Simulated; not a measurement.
# What BLYP and CCSD(T) cost for C2H7GaN2

C2H7GaN2 has 12 atoms, and is taken here as neutral and with spin multiplicity 1. A run at the CCSD(T)/def2-TZVPP level (270 basis functions) finished in 12 s, on one NVIDIA H100 GPU and 2 threads of an AMD EPYC 7R13 (Zen 3).

Neighbour distances include: Ga–N 1.84 to 1.85 Å, Ga–C 2.38 Å, C–N 1.43 to 1.46 Å, Ga–H 1.54 Å. Single points, computed with an electronic-structure code.

| Method | Basis | Energy (hartree) | Correlation energy (hartree) | HOMO–LUMO gap (eV) | Dipole (D) | Wall time | Hardware | Notes |
| --- | --- | --- | --- | --- | --- | --- | --- | --- |
| BLYP-D4 | def2-TZVPP (270 functions) | −2114.84937 | – | 3.65 | – | 3.2 s | 2 threads, AMD EPYC 7R13 (Zen 3) |  |
| revPBE-D4 | def2-TZVPP (270 functions) | −2114.67119 | – | 3.74 | – | 3.6 s | 2 threads, AMD EPYC 7R13 (Zen 3) |  |
| B97M-V | def2-TZVPP (270 functions) | −2114.45350 | – | 4.04 | – | 14 s | 2 threads, AMD EPYC 7R13 (Zen 3) |  |
| r²SCAN-D4 | def2-TZVPP (270 functions) | −2114.72153 | – | 4.16 | 0.69 | 8.0 s | 2 threads, AMD EPYC 7R13 (Zen 3) | also forces |
| HSE06-D4 | def2-TZVPP (270 functions) | −2114.35928 | – | 4.86 | – | 6.5 s | 2 threads, AMD EPYC 7R13 (Zen 3) |  |
| PBE0-D4 | def2-TZVPP (270 functions) | −2114.37068 | – | 5.62 | – | 5.5 s | 2 threads, AMD EPYC 7R13 (Zen 3) |  |
| r²SCANh-D4 | def2-TZVPP (270 functions) | −2114.70083 | – | 4.86 | – | 9.5 s | 2 threads, AMD EPYC 7R13 (Zen 3) |  |
| B2PLYP | def2-TZVPP (270 functions) | −2114.31350 | – | – | – | 11 s | 2 threads, AMD EPYC 7R13 (Zen 3) | 13 frozen orbitals |
| MP2 | def2-QZVPP (527 functions) | −2113.34728 | −1.29281 | – | – | 6.0 s | 1 × NVIDIA H100 + 2 threads, AMD EPYC 7R13 (Zen 3) | 13 frozen orbitals |
| RPA@PBE | def2-TZVPP (270 functions) | −2113.51396 | −1.58509 | – | – | 12 s | 2 threads, AMD EPYC 7R13 (Zen 3) | 13 frozen orbitals |
| CCSD(T) | def2-TZVPP (270 functions) | −2113.06717 | −1.06234 | – | – | 12 s | 1 × NVIDIA H100 + 2 threads, AMD EPYC 7R13 (Zen 3) | 13 frozen orbitals |

At the same numerical settings on the same kind of machine, PBE0-D4/def2-TZVPP took about 1.7 times as long as BLYP-D4/def2-TZVPP, B2PLYP/def2-TZVPP about 3.4 times and RPA@PBE/def2-TZVPP about 3.6 times. No ratio to BLYP-D4/def2-TZVPP is drawn for r²SCAN-D4/def2-TZVPP, MP2/def2-QZVPP or CCSD(T)/def2-TZVPP, since the runs differ in hardware or settings.

The CCSD(T)/def2-TZVPP run was launched with `dft run in.yaml --threads 2 --pin off --events-out ev --progress --plain --max-ram 32768MiB --backend cuda --devices 0, --max-vram 18GiB`.

Times are wall-clock times, each measured once on a shared host, where other jobs can slow it. Other jobs may have used the GPU too. The program was a development build of December 2026, and later builds may differ in speed. Unless noted, its times include a search for a lower state from other starts. The results hold for the settings shown, and need not be converged.
